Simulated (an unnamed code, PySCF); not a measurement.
# C3H2ClNS at 5 levels of theory: results, times and hardware

C3H2ClNS (SMILES Clc1cscn1) has 8 atoms, and is taken here as neutral and with spin multiplicity 1. A run at the CCSD(T)/def2-SVP level (102 basis functions) finished in 8.1 s in the unnamed code, on 2 threads of an Intel Xeon at 2.7 GHz.

Neighbour distances include: C–Cl 1.70 Å, C–S 1.72 to 1.73 Å, C–N 1.28 to 1.35 Å, C–C 1.36 Å. NMR calculations, computed with PySCF 2.14.0 (with in-house routines). Settings: density fitting.
- KT3 (STO-3G, 40 functions): mean C shielding 122.9 ppm, mean H shielding 26.10 ppm, HOMO–LUMO gap 4.98 eV
- PBE0 (aug-pcSseg-1, 188 functions; also field gradients): mean C shielding 42.2 ppm, mean H shielding 23.96 ppm, HOMO–LUMO gap 6.02 eV

Another geometry was used too. Neighbour distances include: C–Cl 1.72 Å, C–S 1.72 to 1.74 Å, C–N 1.30 to 1.36 Å, C–C 1.38 Å. Single points, run with the unnamed code. Each one ran with 2 threads of an Intel Xeon at 2.7 GHz.
- MP2 (def2-TZVPP, 236 functions; 14 frozen orbitals): 7.5 s; energy −1027.33960 hartree, correlation energy −1.03226 hartree
- CCSD(T) (def2-SVP, 102 functions; 14 frozen orbitals): 8.1 s; energy −1026.69766 hartree, correlation energy −0.88503 hartree

No cost ratio is given, since the runs differ in settings.

Neighbour distances include: C–Cl 1.70 Å, C–S 1.72 to 1.73 Å, C–N 1.28 to 1.35 Å, C–C 1.36 Å. Single point, computed with the unnamed code. Settings: def2-SVP (102 functions); no search from other starts. r²SCAN-D4 took 2.0 s on 2 threads of an Intel Xeon at 2.7 GHz. Result: energy −1028.10641 hartree.

The CCSD(T)/def2-SVP run was launched with `dft run input.yaml --threads 2 --pin off --max-ram 4350MiB --events-out events.jsonl --progress --plain --runs-dir runs`.

Times are wall-clock times, each measured once on a host shared with other jobs, which makes it rough. The unnamed code was a development build of December 2026, and later builds may differ in speed. Unless noted, its times include a search for a lower state from other starts. The results hold for the settings shown, and need not be converged.
